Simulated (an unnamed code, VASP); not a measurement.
# The cost of calculations on MgHg2O3

The system is a crystal of composition MgHg2O3. A relaxation of cell and atoms at the r²SCAN+rVV10 level (6 atoms, 6×6×8 k mesh) needed 37 min in VASP, with 1 MPI rank on an AMD EPYC (Zen 5).

Starting cell: 6 atoms, space group P6/mmm, edges of 5.766, 5.766 and 3.186 Å, angles of 90°, 90° and 120°, 15.29 Å³ per atom. Relaxation of cell and atoms, run with VASP 6.6.1. Settings: plane waves to 660 eV with PAW (Hg, Mg, O); a 6×6×8 k mesh; no spin polarisation. r²SCAN+rVV10 took 37 min with 1 MPI rank on an AMD EPYC (Zen 5). Result: relaxed volume 15.59 Å³/atom, no gap.

The time of r²SCAN+rVV10 includes a first relaxation with PBE, which took 6.1 min.

Starting cell: 12 atoms, space group P1, edges of 5.713, 5.813 and 6.365 Å, angles of 89.4°, 90° and 119.8°, 15.29 Å³ per atom. Relaxation of cell and atoms, run with the unnamed code. Settings: plane waves to 420 eV with PAW; a 6×6×4 k mesh; no spin polarisation; PBEsol. Result: relaxed volume 16.07 Å³/atom, gap 1.64 eV.

Each step of the r²SCAN+rVV10 run was launched with `mpirun -np 1 vasp_std > vasp.out`.

Times are wall-clock times, each measured once on a shared host, where other jobs can slow it. Gaps are read on the k mesh, which can miss the band edges. The results hold for the settings shown, and need not be converged.
